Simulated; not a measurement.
# Timings for Ga4O6: PBE, MP2 and more

Ga4O6 has 10 atoms, and is taken here as neutral and with spin multiplicity 1. A run at the MP2/def2-SVP level (212 basis functions) took 11 s, on 4 threads of an Arm Neoverse V2, building on an earlier run. Every run below took under a minute.

Neighbour distances: Ga–Ga 2.63 to 2.64 Å, Ga–O 1.75 to 2.10 Å, O–O 1.59 Å. Single points, run with an electronic-structure code. Settings: no search from other starts. Each run used 4 threads of an Arm Neoverse V2.

| Method | Basis | Energy (hartree) | Correlation energy (hartree) | HOMO–LUMO gap (eV) | Wall time | Notes |
| --- | --- | --- | --- | --- | --- | --- |
| PBE-D4 | def2-TZVP (378 functions) | −8149.50542 | – | 0.79 | 9.5 s | started from an earlier run |
| revPBE-D4 | def2-TZVP (378 functions) | −8150.42454 | – | 0.78 | 9.0 s | started from an earlier run |
| r²SCAN-D4 | def2-TZVP (378 functions) | −8150.84698 | – | 0.87 | 18 s | started from an earlier run |
| HF | 6-31G (162 functions) | −8140.82787 | – | 5.48 | 3.5 s |  |
| B3LYP-D4 | 6-31G (162 functions) | −8149.65809 | – | 1.65 | 6.5 s |  |
| PBE0-D4 | def2-TZVP (378 functions) | −8149.59741 | – | 1.86 | 32 s | started from an earlier run |
| MP2 | def2-SVP (212 functions) | −8142.82340 | −1.96779 | – | 11 s | 42 frozen orbitals; started from an earlier run |

On like hardware and at like settings, B3LYP-D4/6-31G took about 1.9 times as long as HF/6-31G. No ratio to HF/6-31G is drawn for PBE0-D4/def2-TZVP or MP2/def2-SVP, since the runs differ in settings.

The MP2/def2-SVP run was launched with `dft run in.yaml --threads 4 --pin off --events-out ev --progress --plain --max-ram 6963MiB`.

Each time is the wall time of a single run on a host shared with other jobs, which makes it rough. The times of the program are those of a development build of December 2026. Results belong to these settings; their convergence is not shown here.
